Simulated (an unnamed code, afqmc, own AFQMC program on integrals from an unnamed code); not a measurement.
# Timings for CGaN: PBE, CCSD(T) and more

CGaN has 3 atoms, and is taken here as neutral and with spin multiplicity 1. A run at the CCSD(T)/def2-QZVPP level (203 basis functions) needed 20 s in the unnamed code, on 1 thread of an Arm Neoverse V1.

Neighbour distances: Ga–N 1.95 Å, C–N 1.18 Å. Single points, run with the unnamed code.

| Method | Basis | Energy (hartree) | Correlation energy (hartree) | HOMO–LUMO gap (eV) | Wall time | Hardware | Notes |
| --- | --- | --- | --- | --- | --- | --- | --- |
| LDA | cc-pVTZ (103 functions) | −2013.93625 | – | – | 0.76 s | 1 thread, AMD EPYC 7R13 (Zen 3) |  |
| PBE | cc-pVTZ (103 functions) | −2017.35763 | – | 3.43 | 1.1 s | 1 thread, AMD EPYC 7R13 (Zen 3) |  |
| r²SCAN | cc-pVTZ (103 functions) | −2017.69111 | – | – | 3.8 s | 1 thread, AMD EPYC 7R13 (Zen 3) |  |
| HF | cc-pVTZ (103 functions) | −2015.64450 | – | – | 4.8 s | 1 thread, AMD EPYC 7R13 (Zen 3) | unrestricted |
| B3LYP | cc-pVTZ (103 functions) | −2017.81746 | – | – | 1.5 s | 1 thread, AMD EPYC 7R13 (Zen 3) |  |
| PBE0 | cc-pVTZ (103 functions) | −2017.39377 | – | 5.53 | 1.5 s | 1 thread, AMD EPYC 7R13 (Zen 3) |  |
| ωB97M-V | cc-pVTZ (103 functions) | −2017.64339 | – | 9.55 | 5.0 s | 1 thread, AMD EPYC 7R13 (Zen 3) |  |
| B2PLYP | cc-pVTZ (103 functions) | −2017.28553 | – | – | 3.9 s | 1 thread, AMD EPYC 7R13 (Zen 3) | 16 frozen orbitals |
| RPA@PBE | cc-pVTZ (103 functions) | −2016.20579 | −0.60014 | – | 2.1 s | 1 thread, AMD EPYC 7R13 (Zen 3) | 16 frozen orbitals |
| CCSD(T) | cc-pVTZ (103 functions) | −2016.04676 | −0.40224 | – | 3.2 s | 1 thread, AMD EPYC 7R13 (Zen 3) | 16 frozen orbitals |
| CCSD(T) | def2-QZVPP (203 functions) | −2016.07759 | −0.42366 | – | 20 s | 1 thread, Arm Neoverse V1 | 16 frozen orbitals |
| BCCD(T) | cc-pVTZ (103 functions) | −2016.04690 | −0.40238 | – | 3.4 s | 1 thread, AMD EPYC 7R13 (Zen 3) | 16 frozen orbitals |
| CCSDT(Q) | cc-pVDZ (55 functions) | −2015.88667 | −0.33783 | – | 6.5 s | 1 thread, AMD EPYC 7R13 (Zen 3) | 16 frozen orbitals |
| CCSDTQ | cc-pVDZ (55 functions) | −2015.88653 | −0.33768 | – | 28 s | 1 × NVIDIA H100 + 2 threads, AMD EPYC 7R13 (Zen 3) | 16 frozen orbitals |

On like hardware and at like settings, ωB97M-V/cc-pVTZ took about 4.5 times as long as PBE/cc-pVTZ, RPA@PBE/cc-pVTZ about 2.0 times and CCSD(T)/cc-pVTZ about 2.9 times. No ratio to PBE/cc-pVTZ is drawn for some of the others, because of different hardware or settings or possibly different loads on the hosts. A busy host probably lengthened the runs of r²SCAN/cc-pVTZ and B2PLYP/cc-pVTZ.

The geometry is the same as above. Single point, computed with afqmc (an in-house AFQMC program). Settings: cc-pVDZ (55 functions); 12 correlated electrons; integrals made beforehand. AFQMC/HF (phaseless, with the HF trial state; statistical error 3.76 millihartree) result: energy −2015.88752 hartree.

The CCSD(T)/def2-QZVPP run was launched with `dft run in.yaml --threads 1 --pin off --events-out ev --progress --plain --max-ram 1843MiB`.

Times are wall-clock times, each measured once on a host shared with other jobs, which makes it rough. Other jobs may have used the GPU too. The unnamed code was a development build of December 2026, and later builds may differ in speed. Unless noted, its times include a search for a lower state from other starts. The results hold for the settings shown, and need not be converged.
